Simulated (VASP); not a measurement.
# RbGaO2: results and run times by method

The system is a crystal of composition RbGaO2. A run at the r²SCAN level (8 atoms, 6×6×6 k mesh) needed 11 min in VASP, with 1 MPI rank on an AMD EPYC 7R13 (Zen 3).

Cell: 8 atoms, space group Fd-3m, edges of 5.911 Å, angles of 60°, 18.26 Å³ per atom. Single points, computed with VASP 6.6.1. Settings: plane waves to 600 eV with PAW (Ga_d, O, Rb_sv); a 4×4×4 k mesh; no spin polarisation.
- PBE: 93 s with 1 MPI rank on an AMD EPYC 7R13 (Zen 3); gap 2.65 eV, pressure 2.8 GPa
- PBEsol: 2.3 min with 1 MPI rank on an Intel Xeon Platinum 8375C (Ice Lake); gap 2.56 eV, pressure −0.4 GPa

No ratio is drawn from the two times, since the runs differ in hardware. A busy host probably lengthened the run of PBE.

Another cell: 8 atoms, space group Fd-3m, edges of 5.725 Å, angles of 60°, 16.59 Å³ per atom. Single point with fields on a grid, computed with VASP 6.6.1. Settings: plane waves to 660 eV with PAW (Ga_d, O, Rb_sv); a 6×6×6 k mesh; no spin polarisation. r²SCAN took 11 min with 1 MPI rank on an AMD EPYC 7R13 (Zen 3). Result: gap 3.95 eV, pressure 10.6 GPa.

The time of r²SCAN includes a first step with PBE, which took 2.4 min. A busy host probably lengthened the run of r²SCAN.

Each step of the r²SCAN run was launched with `mpirun -np 1 vasp_std > vasp.out`.

Each time is the wall time of a single run on a host shared with other jobs, which makes it rough. Gaps are read on the k mesh, which can miss the band edges. The results hold for the settings shown, and need not be converged.
